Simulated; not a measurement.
# What PBE and RPA@PBE cost for Ga7Sb7

Ga7Sb7 has 14 atoms, and is taken here as neutral and with spin multiplicity 1. A run at the RPA@PBE/def2-SVP level (406 basis functions) took 12 s, on one NVIDIA H100 GPU and 2 threads of an AMD EPYC 7R13 (Zen 3), building on an earlier run.

Neighbour distances: Sb–Sb 2.88 to 2.96 Å, Ga–Sb 2.53 to 3.25 Å, Ga–Ga 2.57 to 2.85 Å. Single points, run with an electronic-structure code. Settings: no search from other starts; core potential; started from an earlier run. Hardware for each run: one NVIDIA H100 GPU and 2 threads of an AMD EPYC 7R13 (Zen 3).

| Method | Basis | Energy (hartree) | Correlation energy (hartree) | HOMO–LUMO gap (eV) | Wall time | Notes |
| --- | --- | --- | --- | --- | --- | --- |
| PBE-D4 | def2-SVP (406 functions) | −15152.59290 | – | 0.75 | 3.9 s | density fitting |
| r²SCAN-D4 | def2-TZVP (686 functions) | −15156.92956 | – | 0.84 | 6.0 s | density fitting |
| B3LYP-D4 | def2-TZVP (686 functions) | −15157.28131 | – | 1.52 | 7.0 s | density fitting |
| PBE0-D4 | def2-SVP (406 functions) | −15152.90334 | – | 1.72 | 4.2 s | density fitting |
| MP2 | def2-SVP (406 functions) | −15138.52624 | −2.38129 | – | 9.5 s | 91 frozen orbitals |
| RPA@PBE | def2-SVP (406 functions) | −15139.22485 | −3.33572 | – | 12 s | 91 frozen orbitals |

No ratio to PBE-D4/def2-SVP is drawn for the higher levels, because of different settings or a start from an earlier run.

The RPA@PBE/def2-SVP run was launched with `dft run in.yaml --threads 2 --pin off --events-out ev --progress --plain --max-ram 22528MiB --backend cuda --devices 0, --max-vram 18GiB`.

Times are wall-clock times, each measured once on a shared host, where other jobs can slow it. Other jobs may have used the GPU too. The times of the program are those of a development build of December 2026. The results hold for the settings shown, and need not be converged.
